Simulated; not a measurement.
# What BHLYP and ωB97X-V cost for CH6HfO3Se

CH6HfO3Se has 12 atoms, and is taken here with a charge of −1 and with spin multiplicity 2. A run at the ωB97X-V/ANO-RCC-VTZP level (351 basis functions) needed 26 s, on one NVIDIA H100 GPU and 2 threads of an AMD EPYC 7R13 (Zen 3). Every run below took under five minutes.

Neighbour distances include: Hf–Se 2.64 Å, Hf–O 1.56 to 2.20 Å, C–Se 1.99 Å, O–H 1.01 to 1.15 Å. No bond of normal length joins CH5HfO3Se and H, which come within 1.27 Å. The geometry need not be a minimum. Single point, run with an electronic-structure code. Settings: ANO-RCC-VTZP (351 functions); unrestricted. ωB97X-V took 26 s on one NVIDIA H100 GPU and 2 threads of an AMD EPYC 7R13 (Zen 3). Result: energy −17777.36839 hartree.

Another geometry was used too. Neighbour distances include: Hf–Se 3.22 Å, Hf–O 1.53 to 2.02 Å, C–Se 1.72 Å, Hf–H 2.28 Å. The geometry need not be a minimum. Single point with forces, run with an electronic-structure code. Settings: def2-SVPD (213 functions); unrestricted; core potential. BHLYP-D3(BJ)-ATM took 62 s on 2 threads of an AMD EPYC 7R13 (Zen 3). Result: energy −2716.07437 hartree.

The ωB97X-V/ANO-RCC-VTZP run was launched with `dft run in.yaml --threads 2 --pin off --events-out ev --progress --plain --max-ram 32768MiB --backend cuda --devices 0, --max-vram 18GiB`.

Each time is the wall time of a single run on a shared host, where other jobs can slow it. Other jobs may have used the GPU too. The program was a development build of December 2026, and later builds may differ in speed. Unless noted, its times include a search for a lower state from other starts. The results hold for the settings shown, and need not be converged.
